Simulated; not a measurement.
# What PBE and HSE06 cost for CuSi31

The system is a supercell of composition CuSi31 with a charge of +2 per cell. A run at the HSE06 level (32 atoms, 1×1×1 shifted k mesh) finished in 63 s, on 8 threads of an Arm Neoverse V2, building on an earlier run. Every run below took under five minutes.

Cell: 32 atoms, edges of 9.474 Å, angles of 109.5°, 20.46 Å³ per atom. Single points with forces, run with an electronic-structure code. Settings: a 1×1×1 shifted k mesh; spin-polarised; total moment held. Each one ran with 8 threads of an Arm Neoverse V2.

| Method | Basis | Gap (eV) | Largest force (eV/Å) | Net moment (μB) | Wall time | Notes |
| --- | --- | --- | --- | --- | --- | --- |
| PBE | PAW (an earlier set), 550 eV | 0.17 | 0.025 | 1.00 | 8.1 s |  |
| r²SCAN | PAW (an earlier set), 500 eV | 0.27 | 0.035 | 1.00 | 14 s |  |
| HSE06 | PAW (an earlier set), 420 eV | – | 0.281 | – | 63 s | started from an earlier run; also populations, field gradients and analysis of states |

No ratio to PBE is drawn for r²SCAN or HSE06, since the runs differ in settings. At one k point in this cell, the results of HSE06 may be off.

The HSE06 run was launched with `dft run input.yaml --threads 8 --pin off --max-ram 19783MiB --backend cpu --events-out ev --progress --plain --runs-dir out`.

Each time is the wall time of a single run on a shared host, where other jobs can slow it. The times of the program are those of a development build of December 2026. With spin, its times can include a search for a lower state. Gaps lie between the cell's highest filled and lowest empty level on the k mesh. The 1×1×1 mesh is coarse, and a denser one would cost more. The results hold for the settings shown, and need not be converged.
